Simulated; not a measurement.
What PBE and CCSD(T) cost for CH7AlO3

CH7AlO3 has 12 atoms, and is taken here as neutral and with spin multiplicity 1. A run at the CCSD(T)/def2-TZVPP level (264 basis functions) took 1.7 min, on 8 threads of an Arm Neoverse V2.

Neighbour distances include: Al–O 1.68 to 1.70 Å, C–O 1.40 Å, O–H 0.95 Å, C–H 1.10 Å. No bond of normal length joins CH5AlO3 and H2, which come within 2.39 Å. The geometry need not be a minimum. Single points, run with an electronic-structure code. Each run used 8 threads of an Arm Neoverse V2.

Method     Basis                       Energy (hartree)  Correlation energy (hartree)  HOMO–LUMO gap (eV)  Wall time  Notes
LDA        def2-TZVPP (264 functions)  −507.60221        –                             –                   1.0 s
PBE-D4     def2-TZVPP (264 functions)  −510.24502        –                             –                   1.3 s
B97M-V     def2-TZVPP (264 functions)  −510.54975        –                             –                   5.5 s
r²SCAN-D4  def2-TZVPP (264 functions)  −510.52153        –                             –                   2.4 s
HF         STO-3G (36 functions)       −502.06046        –                             –                   0.10 s
B3LYP-D4   def2-TZVPP (264 functions)  −510.72685        –                             –                   1.8 s
PBE0-D4    def2-TZVPP (264 functions)  −510.27484        –                             7.83                2.1 s
ωB97M-V    def2-TZVPP (264 functions)  −510.56793        –                             –                   5.0 s
PBE-QIDH   def2-TZVPP (264 functions)  −510.15362        –                             –                   3.5 s      9 frozen orbitals
MP2        def2-QZVPP (508 functions)  −509.81837        −1.08182                      –                   26 s       9 frozen orbitals
RPA@PBE    def2-TZVPP (264 functions)  −510.24170        −1.58622                      –                   4.4 s      9 frozen orbitals
CCSD(T)    def2-TZVPP (264 functions)  −509.78016        −1.06518                      –                   1.7 min    9 frozen orbitals

At the same numerical settings on the same kind of machine, PBE-QIDH/def2-TZVPP took about 2.7 times as long as PBE-D4/def2-TZVPP, RPA@PBE/def2-TZVPP about 3.4 times and CCSD(T)/def2-TZVPP about 80 times. No ratio to PBE-D4/def2-TZVPP is drawn for MP2/def2-QZVPP, since the runs differ in settings.

The CCSD(T)/def2-TZVPP run was launched with:
    dft run in.yaml --threads 8 --pin off --events-out ev --progress --plain --max-ram 19148MiB

Each time is the wall time of a single run on a host shared with other jobs, which makes it rough. The times of the program are those of a development build of December 2026. Unless noted, its times include a search for a lower state from other starts. Results belong to these settings; their convergence is not shown here.
